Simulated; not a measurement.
# BiO at 2 levels of theory: results, times and hardware

The system is a crystal of composition BiO. A run at the r²SCAN level (8 atoms, 6×6×8 k mesh) needed 88 s, on 1 thread of an Arm Neoverse V1. Every run below took under five minutes.

Cell: 8 atoms, space group Pbcm, edges of 5.791, 5.921 and 4.554 Å, angles of 90°, 19.52 Å³ per atom. Single points with forces and stress, computed with an electronic-structure code. Settings: a 6×6×8 k mesh; no spin polarisation. Each run used 1 thread of an Arm Neoverse V1.
- PBE (plane waves to 420 eV with PAW; also bands on a path, DOS, Bader charges, populations and fields on a grid): 4.0 min; no gap, pressure 0.0 GPa, largest force 0.004 eV/Å
- r²SCAN (plane waves to 500 eV with PAW): 88 s; no gap, pressure −3.2 GPa, largest force 0.313 eV/Å

No ratio is drawn from the two times, since the runs differ in settings.

The r²SCAN run was launched with `dft run input.yaml --threads 1 --pin off --max-ram 2560MiB --backend cpu --events-out ev --progress --plain --runs-dir out`.

Each time is the wall time of a single run on a shared host, where other jobs can slow it. The times of the program are those of a development build of December 2026. Results belong to these settings; their convergence is not shown here.
